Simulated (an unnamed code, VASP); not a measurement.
# What HSE06 cost for Cd49Se47

The system is a supercell of composition Cd49Se47. A run at the HSE06 level (96 atoms, 1×1×1 shifted k mesh) needed 3.0 min in the unnamed code, on one NVIDIA GB200 GPU and 8 threads of an Arm Neoverse V2.

Cell: 96 atoms, edges of 12.907, 14.903 and 14.042 Å, angles of 90°, 28.13 Å³ per atom. Single point with forces, populations and analysis of states, run with the unnamed code. Settings: plane waves to 420 eV with PAW; a 1×1×1 shifted k mesh; no spin polarisation; symmetry off. HSE06 took 3.0 min on one NVIDIA GB200 GPU and 8 threads of an Arm Neoverse V2. Result: gap 1.23 eV, largest force 0.101 eV/Å.

The cell is the same as above. Single point with forces, stress and fields on a grid, run with VASP 6.6.1. Settings: plane waves to 400 eV with PAW (Cd, Se); a 1×1×1 shifted k mesh; no spin polarisation; symmetry off; PBEsol. Result: gap 0.74 eV, pressure −0.1 GPa, largest force 0.041 eV/Å.

The HSE06 run was launched with `dft run in.yaml --threads 8 --pin off --max-ram 118750MiB --runs-dir r --events-out ev --progress --plain --backend cuda --devices 0, --max-vram 170GiB`.

Each time is the wall time of a single run on a host shared with other jobs, which makes it rough. Other jobs may have used the GPU too. The times of the unnamed code are those of a development build of December 2026. Gaps lie between the cell's highest filled and lowest empty level on the k mesh. The results hold for the settings shown, and need not be converged.
